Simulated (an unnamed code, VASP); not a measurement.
# The cost of calculations on MnSb

The system is a crystal of composition MnSb. A run at the HSE06 level (2 atoms, 6×6×6 k mesh) took 18 min in VASP, with 4 MPI ranks on an Intel Xeon Platinum 8375C (Ice Lake).

Cell: 2 atoms, space group Fm-3m, edges of 3.953 Å, angles of 60°, 21.83 Å³ per atom. Single points with populations, run with VASP 6.6.1. Settings: a 6×6×6 k mesh; spin-polarised.
- PBE (plane waves to 520 eV with PAW (Mn_pv, Sb)): 67 s with 1 MPI rank on an Intel Xeon Platinum 8259CL (Cascade Lake); no gap, pressure −0.5 GPa, net moment 3.85 μB
- r²SCAN (plane waves to 550 eV with PAW (Mn_pv, Sb)): 1.8 min with 1 MPI rank on an Intel Xeon; no gap, pressure 1.1 GPa, net moment 3.95 μB
- HSE06 (plane waves to 400 eV with PAW (Mn_pv, Sb)): 18 min with 4 MPI ranks on an Intel Xeon Platinum 8375C (Ice Lake); no gap, pressure 2.5 GPa, net moment 4.03 μB

No ratio to PBE is drawn for r²SCAN or HSE06, since the runs differ in hardware and settings. The times of r²SCAN and HSE06 include a first step with PBE, which took 27 s and 10 s.

The starting cell is the same as above. Relaxations of cell and atoms, computed with the unnamed code. Further output: populations. Settings: an 18×18×18 k mesh; spin-polarised.
- PBE (plane waves to 420 eV with PAW): relaxed volume 21.68 Å³/atom, no gap, net moment 3.82 μB
- r²SCAN (plane waves to 500 eV with PAW; also fields on a grid): relaxed volume 22.41 Å³/atom, no gap, net moment 4.04 μB

Each step of the HSE06 run was launched with `mpirun -np 4 vasp_std > vasp.out`.

Each time is the wall time of a single run on a host shared with other jobs, which makes it rough. The unnamed code was a development build of December 2026. Some runs may not have reached the lowest state. The results hold for the settings shown, and need not be converged.
